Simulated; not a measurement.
# Timings for CHClFLi: HF and r²SCAN

CHClFLi (SMILES F[CH+][Li-][Cl]) has 5 atoms, and is taken here as neutral and with spin multiplicity 1. A run at the r²SCAN-D4/def2-SVP level (60 basis functions) took 2.5 s, on 1 thread of an Intel Xeon at 2.5 GHz (Skylake/Cascade Lake). Every run below took under ten seconds.

Neighbour distances: Li–Cl 2.03 Å, C–F 1.31 Å, Li–C 2.13 Å, C–H 1.10 Å. Single points, run with an electronic-structure code. Each one ran with 1 thread of an Intel Xeon at 2.5 GHz (Skylake/Cascade Lake).
- r²SCAN-D4 (def2-SVP, 60 functions; no search from other starts): 2.5 s; energy −605.86375 hartree
- HF (STO-3G, 25 functions): 0.52 s; energy −597.94081 hartree

No ratio is drawn from the two times, since the runs differ in settings.

The r²SCAN-D4/def2-SVP run was launched with `dft run input.yaml --threads 1 --pin off --max-ram 2610MiB --events-out events.jsonl --progress --plain --runs-dir runs`.

Times are wall-clock times, each measured once on a host shared with other jobs, which makes it rough. The times of the program are those of a development build of December 2026. Unless noted, its times include a search for a lower state from other starts. The results hold for the settings shown, and need not be converged.
